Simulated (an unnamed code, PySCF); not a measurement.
# CH11ClSi4 at 4 levels of theory: results, times and hardware

CH11ClSi4 (SMILES C[Si]([SiH3])(Cl)[SiH2][SiH3]) has 17 atoms, and is taken here as neutral and with spin multiplicity 1. A run at the CCSD(T)/def2-SVP level (159 basis functions) finished in 14 s in the unnamed code, on 4 threads of an Intel Xeon Platinum 8375C (Ice Lake).

Neighbour distances include: Si–Cl 2.11 Å, Si–Si 2.35 Å, Si–C 1.88 Å, Si–H 1.49 to 1.50 Å. Single points, run with the unnamed code. Each one ran with 4 threads of an Intel Xeon Platinum 8375C (Ice Lake).
- MP2 (def2-TZVPP, 395 functions; 26 frozen orbitals): 9.0 s; energy −1660.50171 hartree, correlation energy −0.87074 hartree
- CCSD(T) (def2-SVP, 159 functions; 26 frozen orbitals): 14 s; energy −1659.82453 hartree, correlation energy −0.80594 hartree

No ratio is drawn from the two times, since the runs differ in settings.

Another geometry was used too. Neighbour distances include: Si–Cl 2.08 Å, Si–Si 2.32 to 2.34 Å, Si–C 1.92 Å, Si–H 1.46 to 1.47 Å. NMR calculation with field gradients, run with PySCF 2.14.0 (with in-house routines). Settings: pcSseg-1 (192 functions); density fitting; PBE0. Result: mean C shielding 178.8 ppm, mean H shielding 28.91 ppm, HOMO–LUMO gap 6.69 eV.

Another geometry was used too. Neighbour distances include: Si–Cl 2.08 Å, Si–Si 2.32 to 2.34 Å, Si–C 1.92 Å, Si–H 1.46 to 1.48 Å. Single point, run with the unnamed code. Settings: def2-SVP (159 functions); no search from other starts. r²SCAN-D4 took 1.6 s on 4 threads of an Intel Xeon Platinum 8375C (Ice Lake). Result: energy −1662.24393 hartree.

The CCSD(T)/def2-SVP run was launched with `dft run input.yaml --threads 4 --pin off --max-ram 7830MiB --events-out events.jsonl --progress --plain --runs-dir runs`.

Times are wall-clock times, each measured once on a shared host, where other jobs can slow it. The unnamed code was a development build of December 2026, and later builds may differ in speed. Unless noted, its times include a search for a lower state from other starts. Results belong to these settings; their convergence is not shown here.
